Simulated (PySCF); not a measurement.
# C11H16O3: results and run times by method

C11H16O3 (SMILES CC1(C)CC(O)CC2(C)OC(=O)C=C12) has 30 atoms, and is taken here as neutral and with spin multiplicity 1. An NMR calculation at the B3LYP/pcSseg-1 level (318 basis functions) took 6.7 min in PySCF, on 1 thread of an AMD EPYC 9R14 (Zen 4). Every run below took under ten minutes.

Neighbour distances: C–O 1.20 to 1.43 Å, C–C 1.33 to 1.54 Å, O–H 0.96 Å, C–H 1.07 to 1.09 Å. NMR calculations, computed with PySCF 2.14.0 (with in-house routines). Settings: pcSseg-1 (318 functions); density fitting. Hardware for each run: 1 thread of an AMD EPYC 9R14 (Zen 4).

| Method | Mean C shielding (ppm) | Mean H shielding (ppm) | HOMO–LUMO gap (eV) | Wall time |
| --- | --- | --- | --- | --- |
| PBE | 101.8 | 29.82 | 3.94 | 7.4 min |
| B3LYP | 100.8 | 30.04 | 6.05 | 6.7 min |
| PBE0 | 107.2 | 29.92 | 6.54 | 4.7 min |

No ratio to PBE is drawn for B3LYP or PBE0, because of possibly different loads on the hosts. A busy host probably lengthened the runs of PBE, B3LYP and PBE0.

Each time is the wall time of a single run on a shared host, where other jobs can slow it. The results hold for the settings shown, and need not be converged.
